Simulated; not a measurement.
# LiSr3: results and run times by method

The system is a crystal of composition LiSr3. A relaxation of cell and atoms at the r²SCAN level (8 atoms, 6×6×6 k mesh) needed 5.8 min, on 1 thread of an Arm Neoverse V2. Every run below took under ten minutes.

Starting cell: 8 atoms, space group P6_3/mmc, edges of 8.113, 8.113 and 6.597 Å, angles of 90°, 90° and 120°, 47.01 Å³ per atom. Relaxations of cell and atoms, run with an electronic-structure code. Settings: a 6×6×6 k mesh; no spin polarisation.
- PBE (plane waves to 420 eV with PAW): 99 s on 1 thread of an Arm Neoverse V1; relaxed volume 47.19 Å³/atom, no gap
- r²SCAN (plane waves to 500 eV with PAW): 5.8 min on 1 thread of an Arm Neoverse V2; relaxed volume 48.53 Å³/atom, no gap

No cost ratio is given, since the runs differ in hardware and settings.

The r²SCAN run was launched with `dft run input.yaml --threads 1 --pin off --max-ram 3072MiB --backend cpu --events-out ev --progress --plain --runs-dir out`.

Times are wall-clock times, each measured once on a shared host, where other jobs can slow it. The times of the program are those of a development build of December 2026. The results hold for the settings shown, and need not be converged.
